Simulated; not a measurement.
# CH2MgOSn at 2 levels of theory: results, times and hardware

CH2MgOSn (SMILES [CH2]1[Mg-]2[O][Sn+]12) has 6 atoms, and is taken here as neutral and with spin multiplicity 3, which need not be its ground state. A run at the PBE0/def2-TZVPD level (186 basis functions) took 30 s, on 2 threads of an Arm Neoverse V2.

Neighbour distances include: Mg–Sn 2.85 Å, Sn–O 2.01 Å, Sn–C 2.26 Å, Mg–O 1.88 Å. Single point, run with an electronic-structure code. Settings: def2-TZVPD (186 functions); unrestricted; core potential. PBE0 took 30 s on 2 threads of an Arm Neoverse V2. Result: energy −528.67945 hartree.

Another geometry was used too. Neighbour distances include: Mg–Sn 2.96 Å, Sn–O 1.93 Å, Sn–C 2.26 Å, Mg–O 1.83 Å. Single point, run with an electronic-structure code. Settings: def2-SVP (82 functions); unrestricted; no search from other starts; core potential. r²SCAN-D4 took 2.6 s on 2 threads of an Arm Neoverse V2. Result: energy −528.68711 hartree.

The PBE0/def2-TZVPD run was launched with `dft run input.yaml --threads 2 --pin off --max-ram 4350MiB --events-out events.jsonl --progress --plain --runs-dir runs`.

Each time is the wall time of a single run on a host shared with other jobs, which makes it rough. The times of the program are those of a development build of December 2026. Unless noted, its times include a search for a lower state from other starts. The results hold for the settings shown, and need not be converged.
